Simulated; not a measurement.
# What CAM-B3LYP and CCSD(T) cost for Li2Cl

Li2Cl has 3 atoms, and is taken here as neutral and with spin multiplicity 2. A run at the CCSD(T)/def2-TZVPD level needed 21 s, on 1 thread of an Arm Neoverse V2. Every run below took under a minute.

Neighbour distances: Li–Cl 1.93 Å. No bond of normal length joins Li and LiCl, which come within 3.44 Å. Single point with forces, computed with an electronic-structure code. Settings: def2-TZVPD; unrestricted. CCSD(T) took 21 s on 1 thread of an Arm Neoverse V2. Result: energy −474.77364 hartree, correlation energy −0.29722 hartree.

Another geometry was used too. Neighbour distances: Li–Cl 2.00 Å. No bond of normal length joins Li and LiCl, which come within 3.86 Å. Single point with forces, run with an electronic-structure code. Settings: def2-TZVPD; unrestricted. CAM-B3LYP-D4 took 3.2 s on 1 thread of an Arm Neoverse V2. Result: energy −475.29094 hartree, dipole 6.11 D.

The CCSD(T) run was launched with `dft run input.yaml --threads 1 --pin off --max-ram 2560MiB --backend cpu --events-out ev --progress --plain --runs-dir out`.

Each time is the wall time of a single run on a host shared with other jobs, which makes it rough. The times of the program are those of a development build of December 2026. Unless noted, its times include a search for a lower state from other starts. The results hold for the settings shown, and need not be converged.
